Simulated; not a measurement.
# CH3InSi: results and run times by method

CH3InSi (SMILES C=[SiH][In]) has 6 atoms, and is taken here as neutral and with spin multiplicity 1. A run at the CCSD(T)/def2-TZVPP level (165 basis functions) needed 28 s, on 2 threads of an Arm Neoverse V2. Every run below took under a minute.

Neighbour distances: In–Si 2.73 Å, Si–C 1.74 Å, Si–H 1.51 Å, C–H 1.10 Å. Single points, computed with an electronic-structure code. Settings: core potential. Each run used 2 threads of an Arm Neoverse V2.

| Method | Basis | Energy (hartree) | Correlation energy (hartree) | HOMO–LUMO gap (eV) | Dipole (D) | Wall time | Notes |
| --- | --- | --- | --- | --- | --- | --- | --- |
| PBE0 | def2-TZVPD (163 functions) | −519.34365 | – | 3.56 | 2.64 | 3.6 s | also forces |
| CCSD(T) | def2-TZVPP (165 functions) | −518.33091 | −0.59905 | – | – | 28 s | 10 frozen orbitals |

No ratio is drawn from the two times, since the runs differ in settings.

The CCSD(T)/def2-TZVPP run was launched with `dft run input.yaml --threads 2 --pin off --max-ram 4350MiB --events-out events.jsonl --progress --plain --runs-dir runs`.

Times are wall-clock times, each measured once on a host shared with other jobs, which makes it rough. The times of the program are those of a development build of December 2026. Unless noted, its times include a search for a lower state from other starts. The results hold for the settings shown, and need not be converged.
